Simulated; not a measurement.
# How long does CCSD(T) take for GaNO2F2?

GaNO2F2 (SMILES [F][Ga-]1([F])[O]N=[O+]1) has 6 atoms, and is taken here as neutral and with spin multiplicity 1. A run at the CCSD(T)/def2-SVP level (102 basis functions) finished in 16 s, on 1 thread of an Intel Xeon 6975P-C (Granite Rapids). Every run below took under a minute.

Neighbour distances: Ga–F 1.73 Å, Ga–O 2.02 Å, N–O 1.25 Å. Single points, run with an electronic-structure code. Each run used 1 thread of an Intel Xeon 6975P-C (Granite Rapids).

| Method | Basis | Energy (hartree) | Correlation energy (hartree) | HOMO–LUMO gap (eV) | Dipole (D) | Wall time | Notes |
| --- | --- | --- | --- | --- | --- | --- | --- |
| PBE0 | def2-TZVPD (251 functions) | −2329.29994 | – | 6.71 | 0.87 | 15 s | also forces |
| MP2 | def2-TZVPP (203 functions) | −2327.88529 | −1.38038 | – | – | 8.4 s | 14 frozen orbitals |
| CCSD(T) | def2-SVP (102 functions) | −2326.87547 | −1.13555 | – | – | 16 s | 14 frozen orbitals |

No ratio to PBE0/def2-TZVPD is drawn for MP2/def2-TZVPP or CCSD(T)/def2-SVP, since the runs differ in settings.

Another geometry was used too. Neighbour distances: Ga–F 1.75 Å, Ga–O 2.13 Å, N–O 1.21 Å. Single point, run with an electronic-structure code. Settings: def2-SVP (102 functions); no search from other starts. r²SCAN-D4 took 1.7 s on 1 thread of an Intel Xeon 6975P-C (Granite Rapids). Result: energy −2329.01479 hartree, HOMO–LUMO gap 4.17 eV.

The CCSD(T)/def2-SVP run was launched with `dft run input.yaml --threads 1 --pin off --max-ram 2610MiB --events-out events.jsonl --progress --plain --runs-dir runs`.

Times are wall-clock times, each measured once on a host shared with other jobs, which makes it rough. The program was a development build of December 2026, and later builds may differ in speed. Unless noted, its times include a search for a lower state from other starts. The results hold for the settings shown, and need not be converged.
